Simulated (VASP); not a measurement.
# SrHfN2: results and run times by method

The system is a periodic cell of composition SrHfN2. A run at the r²SCAN level (32 atoms, 2×2×2 k mesh) needed 51 min in VASP, with 1 MPI rank on an Intel Xeon.

Cell: 32 atoms, space group P1, edges of 6.895, 6.895 and 9.601 Å, angles of 90°, 14.27 Å³ per atom. Single point with forces and stress, run with VASP 6.6.1. Settings: plane waves to 520 eV with PAW (Hf_pv, N, Sr_sv); a 2×2×2 k mesh; no spin polarisation. r²SCAN took 51 min with 1 MPI rank on an Intel Xeon. Result: no gap, pressure −0.3 GPa, largest force 1.411 eV/Å.

The forces show that the atoms are well away from equilibrium. The time of r²SCAN includes a first step with PBE, which took 18 min.

Cell: 32 atoms, space group P1, edges of 6.895, 6.895 and 9.601 Å, angles of 90°, 14.27 Å³ per atom. Its atoms' positions may differ from those above. Single point with forces and stress, run with VASP 6.6.1. Settings: plane waves to 520 eV with PAW (Hf_pv, N, Sr_sv); a 2×2×2 k mesh; no spin polarisation. PBEsol took 15 min with 1 MPI rank on an AMD EPYC (Zen 5). Result: no gap, pressure −3.6 GPa, largest force 1.450 eV/Å.

The forces show that the atoms are well away from equilibrium.

Each step of the r²SCAN run was launched with `mpirun -np 1 vasp_std > vasp.out`.

Times are wall-clock times, each measured once on a shared host, where other jobs can slow it. The 2×2×2 mesh is coarse, and a denser one would cost more. Results belong to these settings; their convergence is not shown here.
